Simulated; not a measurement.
GeSiH3TeF at 3 levels of theory: results, times and hardware

GeSiH3TeF (SMILES F[SiH2][Ge]#[TeH]) has 7 atoms, and is taken here as neutral and with spin multiplicity 1. A run at the CCSD(T)/def2-SVP level (105 basis functions) finished in 15 s, on 2 threads of an Arm Neoverse V1. Every run below took under a minute.

Neighbour distances include: Ge–Te 2.54 Å, Ge–Si 2.45 Å, Si–F 1.64 Å, Te–H 1.68 Å. Single points, computed with an electronic-structure code. Settings: core potential. Each one ran with 2 threads of an Arm Neoverse V1.

Method   Basis                       Energy (hartree)  Correlation energy (hartree)  Wall time  Notes
MP2      def2-TZVPP (213 functions)  −2733.68256       −1.06978                      8.1 s      19 frozen orbitals
CCSD(T)  def2-SVP (105 functions)    −2732.76297       −0.66428                      15 s       19 frozen orbitals

No cost ratio is given, since the runs differ in settings.

Another geometry was used too. Neighbour distances include: Ge–Te 2.53 Å, Ge–Si 2.40 Å, Si–F 1.63 Å, Te–H 1.65 Å. Single point, computed with an electronic-structure code. Settings: def2-SVP (105 functions); no search from other starts; core potential. r²SCAN-D4 took 2.0 s on 2 threads of an Arm Neoverse V1. Result: energy −2735.81345 hartree.

The CCSD(T)/def2-SVP run was launched with:
    dft run input.yaml --threads 2 --pin off --max-ram 4350MiB --events-out events.jsonl --progress --plain --runs-dir runs

Each time is the wall time of a single run on a host shared with other jobs, which makes it rough. The program was a development build of December 2026, and later builds may differ in speed. Unless noted, its times include a search for a lower state from other starts. The results hold for the settings shown, and need not be converged.
